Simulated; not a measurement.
# The cost of calculations on C5H4Cl3FTi

C5H4Cl3FTi has 14 atoms, and is taken here with a charge of +1 and with spin multiplicity 2. A run at the PBE0-D4/def2-TZVP level (366 basis functions) needed 4.0 min, on 4 threads of an Arm Neoverse V1. Every run below took under five minutes.

Neighbour distances include: Ti–Cl 2.21 to 2.22 Å, Ti–C 2.34 to 2.43 Å, C–F 1.33 Å, C–C 1.42 to 1.43 Å. Single points, computed with an electronic-structure code. Settings: def2-TZVP (366 functions); unrestricted; no search from other starts. Hardware for each run: 4 threads of an Arm Neoverse V1.

| Method | Energy (hartree) | Wall time | Notes |
| --- | --- | --- | --- |
| PBE-D4 | −2521.80484 | 25 s | started from an earlier run |
| HF | −2518.01123 | 4.0 min | started from an earlier run |
| PBE0-D4 | −2521.91404 | 4.0 min |  |

No ratio to PBE-D4 is drawn for PBE0-D4, since the runs differ in settings.

The PBE0-D4 run was launched with `dft run in.yaml --threads 4 --pin off --events-out ev --progress --plain --max-ram 6963MiB`.

Times are wall-clock times, each measured once on a shared host, where other jobs can slow it. The program was a development build of December 2026, and later builds may differ in speed. The results hold for the settings shown, and need not be converged.
